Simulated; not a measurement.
# CH6SSi at 12 levels of theory: results, times and hardware

CH6SSi has 9 atoms, and is taken here as neutral and with spin multiplicity 1. A run at the CCSD(T)/def2-TZVPP level (199 basis functions) took 42 s, on 2 threads of an Arm Neoverse V1. Every run below took under a minute.

Neighbour distances include: Si–S 2.14 Å, Si–C 1.86 Å, S–H 1.34 Å, Si–H 1.49 Å. Single points, run with an electronic-structure code. Hardware for each run: 2 threads of an Arm Neoverse V1.

| Method | Basis | Energy (hartree) | Correlation energy (hartree) | HOMO–LUMO gap (eV) | Wall time | Notes |
| --- | --- | --- | --- | --- | --- | --- |
| BLYP-D4 | def2-TZVPP (199 functions) | −729.44779 | – | – | 2.3 s |  |
| PBE-D4 | def2-TZVPP (199 functions) | −729.09150 | – | – | 2.2 s |  |
| B97M-V | def2-TZVPP (199 functions) | −729.30083 | – | – | 11 s |  |
| r²SCAN-D4 | def2-TZVPP (199 functions) | −729.39439 | – | – | 4.7 s |  |
| HF | STO-3G (29 functions) | −719.70725 | – | – | 0.10 s |  |
| B3LYP-D4 | def2-TZVPP (199 functions) | −729.53016 | – | – | 2.6 s |  |
| PBE0-D4 | def2-TZVPP (199 functions) | −729.16502 | – | 7.77 | 3.0 s |  |
| ωB97M-V | def2-TZVPP (199 functions) | −729.39446 | – | – | 9.0 s |  |
| B2PLYP | def2-TZVPP (199 functions) | −729.18226 | – | – | 5.5 s | 11 frozen orbitals |
| MP2 | def2-QZVPP (377 functions) | −728.45031 | −0.52467 | – | 17 s | 11 frozen orbitals |
| RPA@PBE | def2-TZVPP (199 functions) | −728.74028 | −0.87590 | – | 4.3 s | 11 frozen orbitals |
| CCSD(T) | def2-TZVPP (199 functions) | −728.46260 | −0.55943 | – | 42 s | 11 frozen orbitals |

On like hardware and at like settings, B2PLYP/def2-TZVPP took about 2.5 times as long as PBE-D4/def2-TZVPP, RPA@PBE/def2-TZVPP about 2.0 times and CCSD(T)/def2-TZVPP about 19 times. No ratio to PBE-D4/def2-TZVPP is drawn for MP2/def2-QZVPP, since the runs differ in settings.

The CCSD(T)/def2-TZVPP run was launched with `dft run in.yaml --threads 2 --pin off --events-out ev --progress --plain --max-ram 4352MiB`.

Times are wall-clock times, each measured once on a shared host, where other jobs can slow it. The times of the program are those of a development build of December 2026. Unless noted, its times include a search for a lower state from other starts. Results belong to these settings; their convergence is not shown here.
